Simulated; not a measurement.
How long does PBE0 take for CH4SSi?

CH4SSi (SMILES C[SiH]=S) has 7 atoms, and is taken here as neutral and with spin multiplicity 3, which need not be its ground state. A run at the PBE0/def2-TZVPD level (162 basis functions) took 24 s, on 1 thread of an Arm Neoverse V2. Every run below took under a minute.

Neighbour distances: Si–S 1.96 Å, Si–C 1.86 Å, Si–H 1.50 Å, C–H 1.10 Å. Single point, run with an electronic-structure code. Settings: def2-TZVPD (162 functions); unrestricted. PBE0 took 24 s on 1 thread of an Arm Neoverse V2. Result: energy −727.83300 hartree.

Another geometry was used too. Neighbour distances: Si–S 1.98 Å, Si–C 1.89 Å, Si–H 1.46 Å, C–H 1.09 Å. Single point, run with an electronic-structure code. Settings: def2-SVP (70 functions); unrestricted; no search from other starts. r²SCAN-D4 took 4.5 s on 1 thread of an Arm Neoverse V2. Result: energy −727.78616 hartree.

The PBE0/def2-TZVPD run was launched with:
    dft run input.yaml --threads 1 --pin off --max-ram 2610MiB --events-out events.jsonl --progress --plain --runs-dir runs

Each time is the wall time of a single run on a host shared with other jobs, which makes it rough. The times of the program are those of a development build of December 2026. Unless noted, its times include a search for a lower state from other starts. The results hold for the settings shown, and need not be converged.
